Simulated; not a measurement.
# GdGa3: results and run times by method

The system is a crystal of composition GdGa3. A relaxation of cell and atoms at the r²SCAN level (8 atoms, 9×9×8 k mesh) needed 7.3 min, on 4 threads of an Arm Neoverse V1.

Starting cell: 8 atoms, space group P6_3/mmc, edges of 6.357, 6.357 and 4.519 Å, angles of 90°, 90° and 120°, 19.77 Å³ per atom. Relaxations of cell and atoms, run with an electronic-structure code. Further output: populations. Settings: a 9×9×8 k mesh; spin-polarised.
- PBE (plane waves to 420 eV with PAW): 12 min on 1 thread of an Arm Neoverse V1; relaxed volume 19.94 Å³/atom, no gap, net moment 13.92 μB
- r²SCAN (plane waves to 500 eV with PAW): 7.3 min on 4 threads of an Arm Neoverse V1; relaxed volume 19.49 Å³/atom, no gap, net moment 14.17 μB

No cost ratio is given, since the runs differ in hardware and settings.

The r²SCAN run was launched with `dft run input.yaml --threads 4 --pin off --max-ram 8192MiB --backend cpu --events-out ev --progress --plain --runs-dir out`.

Each time is the wall time of a single run on a host shared with other jobs, which makes it rough. The program was a development build of December 2026, and later builds may differ in speed. With spin, its times can include a search for a lower state. Some runs may not have reached the lowest state. Results belong to these settings; their convergence is not shown here.
